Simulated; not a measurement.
# Timings for Pb5SiC6: PBE and r²SCAN

The system is a crystal of composition Pb5SiC6. A relaxation of cell and atoms at the r²SCAN level (12 atoms, 6×6×6 k mesh) took 2.6 min, on 2 threads of an Intel Xeon 6975P-C (Granite Rapids). Every run below took under five minutes.

Starting cell: 12 atoms, space group P31m, edges of 5.948, 6.288 and 6.288 Å, angles of 120°, 90° and 90°, 16.97 Å³ per atom. Relaxation of cell and atoms, run with an electronic-structure code. Settings: plane waves to 500 eV with PAW; a 6×6×6 k mesh; no spin polarisation. r²SCAN took 2.6 min on 2 threads of an Intel Xeon 6975P-C (Granite Rapids). Result: relaxed volume 16.82 Å³/atom, no gap.

Starting cell: 12 atoms, space group P31m, edges of 5.999, 6.341 and 6.341 Å, angles of 120°, 90° and 90°, 17.41 Å³ per atom. Relaxation of cell and atoms, computed with an electronic-structure code. Settings: plane waves to 420 eV with PAW; a 6×6×6 k mesh; no spin polarisation. PBE took 2.9 min on 2 threads of an Intel Xeon Platinum 8488C (Sapphire Rapids). Result: relaxed volume 17.24 Å³/atom, no gap.

The r²SCAN run was launched with `dft run input.yaml --threads 2 --pin off --max-ram 5120MiB --backend cpu --events-out ev --progress --plain --runs-dir out`.

Times are wall-clock times, each measured once on a host shared with other jobs, which makes it rough. The program was a development build of December 2026, and later builds may differ in speed. Results belong to these settings; their convergence is not shown here.
